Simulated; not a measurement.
# The cost of calculations on CH2AlSiSn

CH2AlSiSn has 6 atoms, and is taken here with a charge of −1 and with spin multiplicity 1. A run at the r²SCAN-D4/def2-SVPD level (116 basis functions) finished in 3.0 s, on 2 threads of an Arm Neoverse V2. Every run below took under ten seconds.

Neighbour distances include: Sn–Si 2.64 Å, Sn–C 2.07 Å, Al–Si 2.42 Å, Si–C 1.82 Å. No bond of normal length joins CHAlSiSn and H, which come within 2.07 Å. Single points, run with an electronic-structure code. Each run used 2 threads of an Arm Neoverse V2.
- r²SCAN-D4 (def2-SVPD, 116 functions; no search from other starts; core potential): 3.0 s; energy −785.29790 hartree, HOMO–LUMO gap 1.82 eV
- HF (STO-3G, 52 functions): 0.70 s; energy −6526.05985 hartree

No ratio is drawn from the two times, since the runs differ in settings.

The r²SCAN-D4/def2-SVPD run was launched with `dft run input.yaml --threads 2 --pin off --max-ram 4350MiB --events-out events.jsonl --progress --plain --runs-dir runs`.

Each time is the wall time of a single run on a shared host, where other jobs can slow it. The program was a development build of December 2026, and later builds may differ in speed. Unless noted, its times include a search for a lower state from other starts. The results hold for the settings shown, and need not be converged.
